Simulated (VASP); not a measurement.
# How long does r²SCAN take for La2B12?

The system is a slab of composition La2B12. A run at the r²SCAN level (14 atoms, 5×5×1 k mesh) needed 11 min in VASP, with 1 MPI rank on an Intel Xeon Platinum 8488C (Sapphire Rapids).

Cell: 14 atoms, edges of 4.157, 4.157 and 19.493 Å, angles of 90°. Single points with forces and stress, run with VASP 6.6.1. Settings: a 5×5×1 k mesh; no spin polarisation.
- PBE-D4 (plane waves to 420 eV with PAW (B, La)): 2.7 min with 1 MPI rank on an AMD EPYC (Zen 5); no gap, largest force 3.866 eV/Å
- r²SCAN (plane waves to 460 eV with PAW (B, La)): 11 min with 1 MPI rank on an Intel Xeon Platinum 8488C (Sapphire Rapids); no gap, largest force 4.253 eV/Å

No cost ratio is given, since the runs differ in hardware and settings. The forces show that the atoms are well away from equilibrium. The time of r²SCAN includes a first step with PBE, which took 3.4 min.

Each step of the r²SCAN run was launched with `mpirun -np 1 vasp_std > vasp.out`.

Times are wall-clock times, each measured once on a host shared with other jobs, which makes it rough. Results belong to these settings; their convergence is not shown here.
